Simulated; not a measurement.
The cost of calculations on InAs2

InAs2 has 3 atoms, and is taken here with a charge of −1 and with spin multiplicity 3, which need not be its ground state. A run at the RPA@PBE/def2-TZVPD level (164 basis functions) needed 6.5 s, on 4 threads of an Arm Neoverse V1, building on an earlier run.

Neighbour distances: In–As 2.78 Å, As–As 2.30 Å. Single points, run with an electronic-structure code. Settings: def2-TZVPD (164 functions); unrestricted; no search from other starts; core potential; started from an earlier run. Each one ran with 4 threads of an Arm Neoverse V1.

Method      Energy (hartree)  Correlation energy (hartree)  Wall time  Notes
LDA         −4655.11276       –                             1.9 s
PBE-D4      −4661.32739       –                             3.6 s
r²SCAN-D4   −4662.03965       –                             9.0 s
HF          −4657.69292       –                             5.5 s
B3LYP-D4    −4662.14096       –                             6.0 s
PBE0-D4     −4661.44547       –                             6.5 s
r²SCANh-D4  −4662.01403       –                             11 s
MP2         −4658.47831       −0.78539                      6.5 s      22 frozen orbitals
RPA@PBE     −4658.76374       −1.13094                      6.5 s      22 frozen orbitals

No ratio to PBE-D4 is drawn for the higher levels, because of a start from an earlier run. The highest filled level lies above zero in at least one run, where the extra charge is then held only by the finite basis.

The RPA@PBE run was launched with:
    dft run in.yaml --threads 4 --pin off --events-out ev --progress --plain --max-ram 3916MiB

Times are wall-clock times, each measured once on a shared host, where other jobs can slow it. The times of the program are those of a development build of December 2026. Results belong to these settings; their convergence is not shown here.
